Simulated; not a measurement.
CuSi2AsNH9 at 3 levels of theory: results, times and hardware

CuSi2AsNH9 has 14 atoms, and is taken here with a charge of −1 and with spin multiplicity 2. A run at the PBE0-D4/def2-TZVPD level (306 basis functions) needed 72 s, on 4 threads of an Arm Neoverse V1. Every run below took under five minutes.

Neighbour distances include: Cu–As 2.24 Å, Cu–Si 3.02 Å, Cu–N 1.83 Å, Si–N 1.72 Å. Single points, computed with an electronic-structure code. Settings: def2-TZVPD (306 functions); unrestricted; no search from other starts. Each one ran with 4 threads of an Arm Neoverse V1.

Method     Energy (hartree)  Wall time  Notes
PBE-D4     −4514.69972       19 s       started from an earlier run
r²SCAN-D4  −4515.54197       87 s       started from an earlier run
PBE0-D4    −4514.81703       72 s

No ratio to PBE-D4 is drawn for r²SCAN-D4 or PBE0-D4, because of different settings or a start from an earlier run. The highest filled level lies above zero in at least one run, where the extra charge is then held only by the finite basis.

The PBE0-D4 run was launched with:
    dft run in.yaml --threads 4 --pin off --events-out ev --progress --plain --max-ram 8704MiB

Each time is the wall time of a single run on a shared host, where other jobs can slow it. The times of the program are those of a development build of December 2026. The results hold for the settings shown, and need not be converged.
